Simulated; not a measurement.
# Timings for Ti2H: HF, RPA@PBE and more

Ti2H has 3 atoms, and is taken here as neutral and with spin multiplicity 2. A run at the RPA@PBE/def2-TZVP level (96 basis functions) needed 1.8 min, on 4 threads of an Arm Neoverse V2.

Neighbour distances: Ti–Ti 2.67 Å, Ti–H 1.82 Å. Single points, run with an electronic-structure code. Settings: unrestricted. Each one ran with 4 threads of an Arm Neoverse V2.

| Method | Basis | Energy (hartree) | Correlation energy (hartree) | Wall time | Notes |
| --- | --- | --- | --- | --- | --- |
| HF | 6-31G (56 functions) | −1697.17857 | – | 45 s |  |
| B3LYP-D4 | 6-31G (56 functions) | −1699.20358 | – | 1.7 min |  |
| MP2 | def2-TZVP (96 functions) | −1697.80529 | −0.51083 | 7.0 s | 10 frozen orbitals; no search from other starts |
| RPA@PBE | def2-TZVP (96 functions) | −1698.19950 | −1.01751 | 1.8 min | 10 frozen orbitals; no search from other starts |

With matching settings and hardware, RPA@PBE/def2-TZVP took about 16 times as long as MP2/def2-TZVP. ⟨S²⟩ of the unrestricted determinant reaches 3.30, against 0.75 for a pure spin state.

The RPA@PBE/def2-TZVP run was launched with `dft run in.yaml --threads 4 --pin off --events-out ev --progress --plain --max-ram 3916MiB`.

Times are wall-clock times, each measured once on a shared host, where other jobs can slow it. The program was a development build of December 2026, and later builds may differ in speed. Unless noted, its times include a search for a lower state from other starts. The results hold for the settings shown, and need not be converged.
